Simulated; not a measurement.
# What PBE and RPA@PBE cost for Re4

Re4 has 4 atoms, and is taken here with a charge of +1 and with spin multiplicity 4, which need not be its ground state. A run at the RPA@PBE/def2-TZVP level (160 basis functions) took 21 s, on 2 threads of an Arm Neoverse V1, building on an earlier run. Every run below took under five minutes.

Neighbour distances: Re–Re 2.25 to 3.08 Å. Single points, run with an electronic-structure code. Settings: def2-TZVP (160 functions); unrestricted; no search from other starts; core potential; started from an earlier run. Each one ran with 2 threads of an Arm Neoverse V1.

| Method | Energy (hartree) | Correlation energy (hartree) | Wall time | Notes |
| --- | --- | --- | --- | --- |
| LDA | −312.43699 | – | 4.3 s |  |
| PBE-D4 | −313.07611 | – | 11 s |  |
| r²SCAN-D4 | −312.99930 | – | 69 s |  |
| HSE06-D4 | −312.76692 | – | 39 s |  |
| PBE0-D4 | −312.76304 | – | 39 s |  |
| r²SCAN0-D4 | −312.68481 | – | 1.7 min |  |
| MP2 | −311.20807 | −1.53544 | 12 s | no frozen orbitals |
| RPA@PBE | −311.76172 | −2.36660 | 21 s | no frozen orbitals |

No ratio to PBE-D4 is drawn for the higher levels, because of a start from an earlier run. ⟨S²⟩ of the unrestricted determinant reaches 8.93, against 3.75 for a pure spin state.

The RPA@PBE run was launched with `dft run in.yaml --threads 2 --pin off --events-out ev --progress --plain --max-ram 4352MiB`.

Each time is the wall time of a single run on a host shared with other jobs, which makes it rough. The program was a development build of December 2026, and later builds may differ in speed. The results hold for the settings shown, and need not be converged.
